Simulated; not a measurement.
# CH5BOSi at 6 levels of theory: results, times and hardware

CH5BOSi has 9 atoms, and is taken here as neutral and with spin multiplicity 1. A run at the CCSD(T)/def2-TZVPP level (205 basis functions) took 68 s, on 2 threads of an AMD EPYC 7R43 (Zen 3). Every run below took under five minutes.

Neighbour distances include: Si–O 1.78 Å, Si–C 2.10 Å, B–Si 2.44 Å, C–O 1.32 Å. Single points, computed with an electronic-structure code. Settings: def2-TZVPP (205 functions). Each run used 2 threads of an AMD EPYC 7R43 (Zen 3).
- PBE-D4: 2.4 s; energy −430.35800 hartree
- r²SCAN-D4: 4.9 s; energy −430.56937 hartree
- B3LYP-D4: 3.0 s; energy −430.70982 hartree
- PBE0-D4: 3.4 s; energy −430.38806 hartree, HOMO–LUMO gap 5.15 eV
- ωB97M-V: 9.5 s; energy −430.58846 hartree
- CCSD(T) (8 frozen orbitals): 68 s; energy −429.93271 hartree, correlation energy −0.71058 hartree

With matching settings and hardware, r²SCAN-D4 took about 2.0 times as long as PBE-D4, ωB97M-V about 3.9 times and CCSD(T) about 28 times.

The CCSD(T) run was launched with `dft run in.yaml --threads 2 --pin off --events-out ev --progress --plain --max-ram 4352MiB`.

Times are wall-clock times, each measured once on a host shared with other jobs, which makes it rough. The times of the program are those of a development build of December 2026. Unless noted, its times include a search for a lower state from other starts. The results hold for the settings shown, and need not be converged.
